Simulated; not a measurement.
# What PBE and CCSD(T) cost for C4H5NS

C4H5NS (SMILES Cc1cncs1) has 11 atoms, and is taken here as neutral and with spin multiplicity 3, which need not be its ground state. A run at the CCSD(T)/cc-pVDZ level (113 basis functions) needed 7.1 min, on 1 thread of an Arm Neoverse V2. Every run below took under ten minutes.

Neighbour distances: C–S 1.72 Å, C–N 1.29 to 1.36 Å, C–C 1.36 to 1.49 Å, C–H 1.08 to 1.09 Å. Single points, run with an electronic-structure code. Settings: unrestricted. Each run used 1 thread of an Arm Neoverse V2.

| Method | Basis | Energy (hartree) | Correlation energy (hartree) | Wall time | Notes |
| --- | --- | --- | --- | --- | --- |
| PBE | cc-pVDZ (113 functions) | −607.80465 | – | 29 s |  |
| revPBE | cc-pVDZ (113 functions) | −608.11412 | – | 31 s |  |
| r²SCAN | cc-pVDZ (113 functions) | −608.10182 | – | 58 s |  |
| HF | cc-pVDZ (113 functions) | −606.25034 | – | 12 s |  |
| B3LYP | cc-pVDZ (113 functions) | −608.25150 | – | 32 s |  |
| HSE06 | x2c-SVPall (113 functions) | −608.70923 | – | 10 s |  |
| PBE0 | cc-pVDZ (113 functions) | −607.85907 | – | 34 s |  |
| MP2 | cc-pVDZ (113 functions) | −607.01353 | −0.76320 | 16 s | 10 frozen orbitals |
| CCSD(T) | cc-pVDZ (113 functions) | −607.11553 | −0.86520 | 7.1 min | 10 frozen orbitals |

No ratio to PBE/cc-pVDZ is drawn for the higher levels, because of different settings or searches for a lower state. ⟨S²⟩ of the unrestricted determinant reaches 2.20, against 2.00 for a pure spin state. MP2/cc-pVDZ gives 88 % of the correlation energy of CCSD(T)/cc-pVDZ.

The CCSD(T)/cc-pVDZ run was launched with `dft run job.yaml --threads 1 --pin off --max-ram 3480MiB --events-out events.jsonl --progress --plain --runs-dir runs`.

Each time is the wall time of a single run on a shared host, where other jobs can slow it. The program was a development build of December 2026, and later builds may differ in speed. Unless noted, its times include a search for a lower state from other starts. Results belong to these settings; their convergence is not shown here.
